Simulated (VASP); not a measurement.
# Timings for InGaSbAs: PBEsol, HSE06 and more

The system is an interface cell of composition InGaSbAs. A run at the HSE06 level (4 atoms, 4×3×4 k mesh) took 59 min in VASP, with 1 MPI rank on an AMD EPYC (Zen 5).

Cell: 4 atoms, edges of 4.304, 6.087 and 4.301 Å, angles of 90°. Single points with forces and stress, computed with VASP 6.6.1. Settings: no spin polarisation.
- PBEsol (plane waves to 400 eV with PAW (As, Ga_d, In_d, Sb); 6×4×6 mesh): 93 s with 1 MPI rank on an AMD EPYC 7R13 (Zen 3); no gap, largest force 0.021 eV/Å
- r²SCAN (plane waves to 440 eV with PAW (As, Ga_d, In_d, Sb); 4×3×4 mesh): 2.3 min with 1 MPI rank on an AMD EPYC 7R13 (Zen 3); no gap, largest force 0.046 eV/Å
- HSE06 (plane waves to 400 eV with PAW (As, Ga_d, In_d, Sb); 4×3×4 mesh; also fields on a grid): 59 min with 1 MPI rank on an AMD EPYC (Zen 5); gap 0.29 eV, largest force 0.103 eV/Å

No ratio to PBEsol is drawn for r²SCAN or HSE06, since the runs differ in hardware or settings. The times of r²SCAN and HSE06 include a first step with PBE, which took 34 s and 23 s. A busy host probably lengthened the runs of PBEsol and r²SCAN.

Each step of the HSE06 run was launched with `mpirun -np 1 vasp_std > vasp.out`.

Each time is the wall time of a single run on a shared host, where other jobs can slow it. Gaps lie between the cell's highest filled and lowest empty level on the k mesh. The results hold for the settings shown, and need not be converged.
